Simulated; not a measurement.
Timings for Al2NH3F: HF and r²SCAN

Al2NH3F has 7 atoms, and is taken here with a charge of +1 and with spin multiplicity 1. A run at the r²SCAN-D4/def2-SVP level (79 basis functions) finished in 4.5 s, on 1 thread of an AMD EPYC (Zen 3). Every run below took under ten seconds.

Neighbour distances: Al–Al 2.68 Å, Al–F 1.64 Å, Al–N 2.10 Å, N–H 1.03 Å. Single points, computed with an electronic-structure code. Hardware for each run: 1 thread of an AMD EPYC (Zen 3).

Method     Basis                    Energy (hartree)  HOMO–LUMO gap (eV)  Wall time  Notes
r²SCAN-D4  def2-SVP (79 functions)  −640.66848        1.88                4.5 s      no search from other starts
HF         STO-3G (31 functions)    −631.46686        –                   0.52 s

No cost ratio is given, since the runs differ in settings.

The r²SCAN-D4/def2-SVP run was launched with:
    dft run input.yaml --threads 1 --pin off --max-ram 2610MiB --events-out events.jsonl --progress --plain --runs-dir runs

Each time is the wall time of a single run on a host shared with other jobs, which makes it rough. The program was a development build of December 2026, and later builds may differ in speed. Unless noted, its times include a search for a lower state from other starts. Results belong to these settings; their convergence is not shown here.
